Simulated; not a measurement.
# Timings for C3H2AlO: HF and r²SCAN

C3H2AlO has 7 atoms, and is taken here with a charge of −1 and with spin multiplicity 1. A run at the r²SCAN-D4/def2-SVPD level (123 basis functions) needed 2.0 s, on 2 threads of an Arm Neoverse V2.

Neighbour distances include: Al–O 1.59 Å, Al–C 1.98 Å, C–C 1.27 to 1.31 Å, Al–H 1.57 Å. Single points, run with an electronic-structure code. Each one ran with 2 threads of an Arm Neoverse V2.

| Method | Basis | Energy (hartree) | Wall time | Notes |
| --- | --- | --- | --- | --- |
| r²SCAN-D4 | def2-SVPD (123 functions) | −432.73096 | 2.0 s | no search from other starts |
| HF | STO-3G (31 functions) | −425.82717 | 0.10 s |  |

No ratio is drawn from the two times, since the runs differ in settings.

The r²SCAN-D4/def2-SVPD run was launched with `dft run input.yaml --threads 2 --pin off --max-ram 4350MiB --events-out events.jsonl --progress --plain --runs-dir runs`.

Each time is the wall time of a single run on a host shared with other jobs, which makes it rough. The program was a development build of December 2026, and later builds may differ in speed. Unless noted, its times include a search for a lower state from other starts. The results hold for the settings shown, and need not be converged.
